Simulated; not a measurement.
# InSiN2H7O: results and run times by method

InSiN2H7O (SMILES [NH2][In]([NH2])[O][SiH3]) has 12 atoms, and is taken here as neutral and with spin multiplicity 3, which need not be its ground state. A run at the PBE-QIDH/def2-SVP level (121 basis functions) finished in 21 s, on 4 threads of an Intel Xeon Platinum 8488C (Sapphire Rapids). Every run below took under a minute.

Neighbour distances include: In–O 1.99 Å, In–N 2.01 Å, Si–O 1.62 Å, Si–H 1.49 to 1.50 Å. Single points with forces, computed with an electronic-structure code. Settings: unrestricted; core potential. Each run used 4 threads of an Intel Xeon Platinum 8488C (Sapphire Rapids).

| Method | Basis | Energy (hartree) | Dipole (D) | Wall time | Notes |
| --- | --- | --- | --- | --- | --- |
| PBEsol | def2-mTZVP (141 functions) | −666.73299 | 2.92 | 15 s |  |
| PBE-QIDH | def2-SVP (121 functions) | −667.42341 | – | 21 s | 12 frozen orbitals |

No cost ratio is given, since the runs differ in settings.

The PBE-QIDH/def2-SVP run was launched with `dft run in.yaml --threads 4 --pin off --events-out ev --progress --plain --max-ram 11315MiB`.

Each time is the wall time of a single run on a host shared with other jobs, which makes it rough. The program was a development build of December 2026, and later builds may differ in speed. Unless noted, its times include a search for a lower state from other starts. The results hold for the settings shown, and need not be converged.
